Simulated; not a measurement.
# Timings for C3H12InNOSi: BLYP, CCSD(T) and more

C3H12InNOSi (SMILES C[N](C)[In]([CH3])[O][SiH3]) has 19 atoms, and is taken here as neutral and with spin multiplicity 1. A run at the CCSD(T)/def2-TZVPP level (415 basis functions) needed 26 s, on one NVIDIA H100 GPU and 2 threads of an AMD EPYC 7R13 (Zen 3). Every run below took under a minute.

Neighbour distances include: In–O 2.00 Å, In–N 2.00 Å, In–C 2.12 Å, Si–O 1.61 Å. Single points, computed with an electronic-structure code. Settings: core potential. Each run used one NVIDIA H100 GPU and 2 threads of an AMD EPYC 7R13 (Zen 3).

| Method | Basis | Energy (hartree) | Correlation energy (hartree) | HOMO–LUMO gap (eV) | Dipole (D) | Wall time | Notes |
| --- | --- | --- | --- | --- | --- | --- | --- |
| BLYP-D4 | def2-TZVPP (415 functions) | −731.17660 | – | 3.19 | – | 5.5 s |  |
| revPBE-D4 | def2-TZVPP (415 functions) | −731.24596 | – | 3.28 | – | 9.5 s |  |
| B97M-V | def2-TZVPP (415 functions) | −731.19967 | – | 3.57 | – | 6.0 s |  |
| r²SCAN-D4 | def2-TZVPP (415 functions) | −731.20504 | – | 3.71 | 3.42 | 7.5 s | also forces |
| HSE06-D4 | def2-TZVPP (415 functions) | −730.86952 | – | 4.55 | – | 6.0 s |  |
| PBE0-D4 | def2-TZVPP (415 functions) | −730.89250 | – | 5.32 | – | 10 s |  |
| ωB97X-V | def2-TZVPP (415 functions) | −731.16172 | – | 9.47 | – | 5.5 s |  |
| PBE-QIDH | def2-TZVPP (415 functions) | −730.56371 | – | – | – | 6.5 s | 14 frozen orbitals |
| MP2 | def2-QZVPP (797 functions) | −729.89600 | −1.66829 | – | – | 8.0 s | 14 frozen orbitals |
| RPA@PBE | def2-TZVPP (415 functions) | −730.37189 | −2.26549 | – | – | 15 s | 14 frozen orbitals |
| CCSD(T) | def2-TZVPP (415 functions) | −729.71406 | −1.51007 | – | – | 26 s | 14 frozen orbitals |

No ratio to BLYP-D4/def2-TZVPP is drawn for the higher levels, because of different settings or a GPU on a shared host.

The CCSD(T)/def2-TZVPP run was launched with `dft run in.yaml --threads 2 --pin off --events-out ev --progress --plain --max-ram 32768MiB --backend cuda --devices 0, --max-vram 18GiB`.

Each time is the wall time of a single run on a shared host, where other jobs can slow it. Other jobs may have used the GPU too. The program was a development build of December 2026, and later builds may differ in speed. Unless noted, its times include a search for a lower state from other starts. Results belong to these settings; their convergence is not shown here.
